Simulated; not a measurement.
# The cost of calculations on AuTlCl4

The system is a crystal of composition AuTlCl4. A run at the r²SCAN level (12 atoms, 5×5×3 k mesh) took 3.7 min, on 1 thread of an Arm Neoverse V2, building on an earlier run. Every run below took under five minutes.

Starting cell: 12 atoms, space group C2/c, edges of 6.747, 6.747 and 9.889 Å, angles of 100°, 100° and 51°, 28.62 Å³ per atom. Relaxation of cell and atoms, run with an electronic-structure code. Settings: plane waves to 420 eV with PAW; a 6×6×4 k mesh; no spin polarisation. PBE took 1.9 min on 4 threads of an Arm Neoverse V1. Result: relaxed volume 31.31 Å³/atom, gap 1.81 eV.

Another cell: 12 atoms, space group C2/c, edges of 6.877, 6.877 and 9.785 Å, angles of 79.1°, 79.1° and 50.7°, 29.17 Å³ per atom. Single point with forces, stress, bands on a path, DOS, Bader charges, populations and fields on a grid, run with an electronic-structure code. Settings: plane waves to 500 eV with PAW; a 5×5×3 k mesh; no spin polarisation; started from an earlier run. r²SCAN took 3.7 min on 1 thread of an Arm Neoverse V2. Result: gap 2.00 eV, pressure −0.2 GPa, largest force 0.099 eV/Å.

The r²SCAN run was launched with `dft run input.yaml --threads 1 --pin off --max-ram 2560MiB --backend cpu --events-out ev --progress --plain --runs-dir out`.

Each time is the wall time of a single run on a host shared with other jobs, which makes it rough. The program was a development build of December 2026, and later builds may differ in speed. Gaps are read on the k mesh, which can miss the band edges. Results belong to these settings; their convergence is not shown here.
